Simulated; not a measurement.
# The cost of calculations on PbSnO3

The system is a crystal of composition PbSnO3. A run at the r²SCAN level (10 atoms, 6×6×6 k mesh) took 26 s, on 1 thread of an Intel Xeon 6975P-C (Granite Rapids).

Cell: 10 atoms, space group R-3, edges of 7.858 Å, angles of 41.1°, 18.90 Å³ per atom. Single points, run with an electronic-structure code. Settings: a 6×6×6 k mesh; no spin polarisation. Hardware for each run: 1 thread of an Intel Xeon 6975P-C (Granite Rapids).

| Method | Basis | Gap (eV) | Pressure (GPa) | Largest force (eV/Å) | Wall time | Notes |
| --- | --- | --- | --- | --- | --- | --- |
| PBE | PAW, 420 eV | 3.27 | – | – | 53 s | started from an earlier run; also bands on a path |
| r²SCAN | PAW, 500 eV | 3.68 | −4.3 | 0.338 | 26 s | also forces and stress |

No ratio is drawn from the two times, since the runs differ in settings.

The r²SCAN run was launched with `dft run input.yaml --threads 1 --pin off --max-ram 2560MiB --backend cpu --events-out ev --progress --plain --runs-dir out`.

Each time is the wall time of a single run on a host shared with other jobs, which makes it rough. The times of the program are those of a development build of December 2026. Gaps are read on the k mesh, which can miss the band edges. The results hold for the settings shown, and need not be converged.
